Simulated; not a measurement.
What PBE and CCSD(T) cost for MgH2Se

MgH2Se has 4 atoms, and is taken here with a charge of +1 and with spin multiplicity 2. A run at the CCSD(T)/def2-QZVPP level (212 basis functions) took 15 min, on 1 thread of an Intel Xeon Platinum 8259CL (Cascade Lake).

Neighbour distances: Mg–Se 2.59 Å, Se–H 1.48 Å, Mg–H 1.92 Å. Single points, run with an electronic-structure code.

Method   Basis                       Energy (hartree)  Correlation energy (hartree)  Wall time  Hardware                                             Notes
BLYP     def2-QZVPP (212 functions)  −2602.59984       –                             64 s       1 thread, Intel Xeon Platinum 8259CL (Cascade Lake)  unrestricted
PBE      def2-QZVPP (212 functions)  −2602.06876       –                             52 s       1 thread, Intel Xeon Platinum 8259CL (Cascade Lake)  unrestricted
B97M-V   def2-QZVPP (212 functions)  −2602.06615       –                             2.8 min    1 thread, Intel Xeon Platinum 8259CL (Cascade Lake)  unrestricted
r²SCAN   def2-QZVPP (212 functions)  −2602.51524       –                             58 s       1 thread, Intel Xeon Platinum 8259CL (Cascade Lake)  unrestricted
HF       def2-QZVPP (212 functions)  −2600.35555       –                             68 s       1 thread, Intel Xeon Platinum 8259CL (Cascade Lake)  unrestricted
B3LYP    def2-QZVPP (212 functions)  −2602.61005       –                             32 s       1 thread, Intel Xeon Platinum 8259CL (Cascade Lake)  unrestricted
PBE0     def2-QZVPP (212 functions)  −2602.15902       –                             20 s       1 thread, Intel Xeon Platinum 8259CL (Cascade Lake)  unrestricted
ωB97M-V  def2-QZVPP (212 functions)  −2602.39021       –                             58 s       1 thread, Intel Xeon Platinum 8259CL (Cascade Lake)  unrestricted
B2PLYP   def2-QZVPP (212 functions)  −2602.01993       –                             54 s       1 thread, Intel Xeon Platinum 8259CL (Cascade Lake)  19 frozen orbitals; unrestricted
CCSD(T)  def2-TZVPP (108 functions)  −2600.51334       −0.22445                      9.0 s      1 × NVIDIA H100 + 2 threads, AMD EPYC 7R13 (Zen 3)   19 frozen orbitals; restricted open-shell
CCSD(T)  def2-QZVPP (212 functions)  −2600.58613       −0.24015                      15 min     1 thread, Intel Xeon Platinum 8259CL (Cascade Lake)  19 frozen orbitals; restricted open-shell

No ratio to PBE/def2-QZVPP is drawn for the higher levels, because of different hardware or settings or searches for a lower state.

The CCSD(T)/def2-QZVPP run was launched with:
    dft run in.yaml --threads 1 --pin off --events-out ev --progress --plain --max-ram 2393MiB

Times are wall-clock times, each measured once on a shared host, where other jobs can slow it. Other jobs may have used the GPU too. The program was a development build of December 2026, and later builds may differ in speed. Unless noted, its times include a search for a lower state from other starts. Results belong to these settings; their convergence is not shown here.
